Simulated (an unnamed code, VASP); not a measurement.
# The cost of calculations on In4Sb3N

The system is a crystal of composition In4Sb3N. A run at the r²SCAN level (8 atoms, 6×6×6 k mesh) finished in 47 s in the unnamed code, on 4 threads of an Intel Xeon at 2.5 GHz (Skylake/Cascade Lake).

Cell: 8 atoms, space group I-42m, edges of 7.456 Å, angles of 130.9°, 130.9° and 71.9°, 28.93 Å³ per atom. Single points with forces, stress and bands on a path, run with the unnamed code. Settings: a 6×6×6 k mesh; no spin polarisation. Each one ran with 4 threads of an Intel Xeon at 2.5 GHz (Skylake/Cascade Lake).

| Method | Basis | Gap (eV) | Pressure (GPa) | Largest force (eV/Å) | Wall time |
| --- | --- | --- | --- | --- | --- |
| PBE | PAW, 420 eV | none | 1.8 | 0.020 | 37 s |
| r²SCAN | PAW, 500 eV | none | 0.0 | 0.003 | 47 s |

No cost ratio is given, since the runs differ in settings.

Starting cell: 8 atoms, space group I-42m, edges of 7.533 Å, angles of 130.9°, 130.9° and 72°, 29.90 Å³ per atom. Relaxation of cell and atoms, run with VASP 6.6.1. Settings: plane waves to 660 eV with PAW (In_d, N, Sb); a 6×6×6 k mesh; no spin polarisation. r²SCAN result: relaxed volume 28.98 Å³/atom, gap 0.06 eV.

The r²SCAN (unnamed code) run was launched with `dft run input.yaml --threads 4 --pin off --max-ram 6451MiB --backend cpu --events-out ev --progress --plain --runs-dir out`.

Times are wall-clock times, each measured once on a shared host, where other jobs can slow it. The unnamed code was a development build of December 2026, and later builds may differ in speed. Gaps are read on the k mesh, which can miss the band edges. The results hold for the settings shown, and need not be converged.
